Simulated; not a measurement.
# BSnH3Cl at 4 levels of theory: results, times and hardware

BSnH3Cl (SMILES [BH3]->[Sn][Cl]) has 6 atoms, and is taken here as neutral and with spin multiplicity 2. A run at the CCSD(T)/def2-SVP level (73 basis functions) needed 35 s, on 1 thread of an AMD EPYC (Zen 3). Every run below took under a minute.

Neighbour distances: Sn–Cl 2.40 Å, B–Sn 2.38 Å, B–H 1.21 to 1.24 Å. Single points, computed with an electronic-structure code. Settings: unrestricted; core potential. Each one ran with 1 thread of an AMD EPYC (Zen 3).

| Method | Basis | Energy (hartree) | Correlation energy (hartree) | Dipole (D) | Wall time | Notes |
| --- | --- | --- | --- | --- | --- | --- |
| PBE0 | def2-TZVPD (166 functions) | −701.00433 | – | 2.92 | 24 s | also forces |
| MP2 | def2-TZVPP (165 functions) | −699.92525 | −0.60710 | – | 23 s | 10 frozen orbitals |
| CCSD(T) | def2-SVP (73 functions) | −699.48971 | −0.36800 | – | 35 s | 10 frozen orbitals |

No ratio to PBE0/def2-TZVPD is drawn for MP2/def2-TZVPP or CCSD(T)/def2-SVP, since the runs differ in settings.

Another geometry was used too. Neighbour distances: Sn–Cl 2.37 Å, B–Sn 2.44 Å, B–H 1.19 Å. Single point, run with an electronic-structure code. Settings: def2-SVP (73 functions); unrestricted; no search from other starts; core potential. r²SCAN-D4 took 6.9 s on 1 thread of an AMD EPYC (Zen 3). Result: energy −701.02129 hartree.

The CCSD(T)/def2-SVP run was launched with `dft run input.yaml --threads 1 --pin off --max-ram 2610MiB --events-out events.jsonl --progress --plain --runs-dir runs`.

Times are wall-clock times, each measured once on a host shared with other jobs, which makes it rough. The times of the program are those of a development build of December 2026. Unless noted, its times include a search for a lower state from other starts. Results belong to these settings; their convergence is not shown here.
